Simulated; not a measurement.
# The cost of calculations on BCl2

BCl2 has 3 atoms, and is taken here with a charge of +1 and with spin multiplicity 5, which need not be its ground state. A run at the CCSD(T)/def2-QZVPP level (197 basis functions) needed 3.9 min, on 4 threads of an Intel Xeon 6975P-C (Granite Rapids). Every run below took under five minutes.

Neighbour distances: B–Cl 1.84 Å. Single points, run with an electronic-structure code. Settings: unrestricted.

| Method | Basis | Energy (hartree) | Correlation energy (hartree) | Wall time | Hardware | Notes |
| --- | --- | --- | --- | --- | --- | --- |
| PBE | cc-pVDZ (50 functions) | −944.22964 | – | 1.1 s | 1 thread, Arm Neoverse V2 |  |
| r²SCAN | cc-pVDZ (50 functions) | −944.56609 | – | 3.4 s | 1 thread, Arm Neoverse V2 | also forces |
| HF | cc-pVDZ (50 functions) | −943.12821 | – | 2.5 s | 1 thread, Arm Neoverse V2 |  |
| B3LYP | cc-pVDZ (50 functions) | −944.65727 | – | 1.9 s | 1 thread, Arm Neoverse V2 |  |
| BHLYP | cc-pVDZ (50 functions) | −944.60896 | – | 7.5 s | 1 thread, Arm Neoverse V2 |  |
| ωB97X-V | cc-pVDZ (50 functions) | −944.45981 | – | 23 s | 1 thread, Arm Neoverse V2 |  |
| B2PLYP | cc-pVDZ (50 functions) | −944.29832 | – | 8.5 s | 1 thread, Arm Neoverse V2 | 11 frozen orbitals |
| MP2 | cc-pVDZ (50 functions) | −943.40937 | −0.28116 | 6.0 s | 1 thread, Arm Neoverse V2 | no frozen orbitals; also forces |
| RPA@PBE | cc-pVDZ (50 functions) | −943.61699 | −0.55856 | 2.4 s | 1 thread, Arm Neoverse V2 | 11 frozen orbitals |
| CCSD(T) | def2-TZVPP (115 functions) | −943.60091 | −0.44307 | 16 s | 1 × NVIDIA H100 + 2 threads, AMD EPYC 7R13 (Zen 3) | 11 frozen orbitals |
| CCSD(T) | def2-QZVPP (197 functions) | −943.66544 | −0.48042 | 3.9 min | 4 threads, Intel Xeon 6975P-C (Granite Rapids) | 11 frozen orbitals |
| CCSDT(Q) | cc-pVDZ (50 functions) | −943.45950 | −0.33128 | 63 s | 1 thread, Arm Neoverse V2 | 11 frozen orbitals |

No ratio to PBE/cc-pVDZ is drawn for the higher levels, because of different hardware or settings or searches for a lower state. The T1 diagnostic reaches 0.091, so coupled cluster is less dependable here than usual.

The CCSD(T)/def2-QZVPP run was launched with `dft run in.yaml --threads 4 --pin off --events-out ev --progress --plain --max-ram 9574MiB`.

Times are wall-clock times, each measured once on a shared host, where other jobs can slow it. Other jobs may have used the GPU too. The times of the program are those of a development build of December 2026. Unless noted, its times include a search for a lower state from other starts. The results hold for the settings shown, and need not be converged.
